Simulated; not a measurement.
# LiHF at 2 levels of theory: results, times and hardware

LiHF has 3 atoms, and is taken here with a charge of +1 and with spin multiplicity 1. A run at the MP2/aug-cc-pVTZ level took 1.4 s, on 1 thread of an Arm Neoverse V2.

Neighbour distances: F–H 0.86 Å, Li–H 1.83 Å. Single points with forces, run with an electronic-structure code. Settings: aug-cc-pVTZ.

| Method | Energy (hartree) | Correlation energy (hartree) | Wall time | Hardware |
| --- | --- | --- | --- | --- |
| HF | −107.25587 | – | 0.44 s | 1 thread, Intel Xeon Platinum 8375C (Ice Lake) |
| MP2 | −107.54815 | −0.29228 | 1.4 s | 1 thread, Arm Neoverse V2 |

No ratio is drawn from the two times, since the runs differ in hardware.

The MP2 run was launched with `dft run input.yaml --threads 1 --pin off --max-ram 2560MiB --backend cpu --events-out ev --progress --plain --runs-dir out`.

Times are wall-clock times, each measured once on a host shared with other jobs, which makes it rough. The times of the program are those of a development build of December 2026. Unless noted, its times include a search for a lower state from other starts. The results hold for the settings shown, and need not be converged.
